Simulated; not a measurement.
# What r²SCAN and HSE06 cost for Zr32O63

The system is a supercell of composition Zr32O63 with a charge of +2 per cell. A run at the HSE06 level (95 atoms, 1×1×1 shifted k mesh) needed 57 s, on one NVIDIA H100 GPU and 4 threads of an AMD EPYC 7R13 (Zen 3). Every run below took under a minute.

Cell: 95 atoms, edges of 10.256, 10.423 and 10.590 Å, angles of 90°, 99.6° and 90°, 11.75 Å³ per atom. Single points with forces, populations and analysis of states, computed with an electronic-structure code. Settings: a 1×1×1 shifted k mesh; no spin polarisation; symmetry off. Each one ran with one NVIDIA H100 GPU and 4 threads of an AMD EPYC 7R13 (Zen 3).

| Method | Basis | Gap (eV) | Largest force (eV/Å) | Wall time |
| --- | --- | --- | --- | --- |
| r²SCAN | PAW, 500 eV | 3.67 | 0.113 | 7.7 s |
| HSE06 | PAW, 420 eV | 4.66 | 0.313 | 57 s |

No ratio is drawn from the two times, since the runs differ in settings.

The HSE06 run was launched with `dft run in.yaml --threads 4 --pin off --max-ram 42750MiB --runs-dir r --events-out ev --progress --plain --backend cuda --devices 0, --max-vram 37GiB`.

Each time is the wall time of a single run on a shared host, where other jobs can slow it. Other jobs may have used the GPU too. The program was a development build of December 2026, and later builds may differ in speed. Gaps lie between the cell's highest filled and lowest empty level on the k mesh. The results hold for the settings shown, and need not be converged.
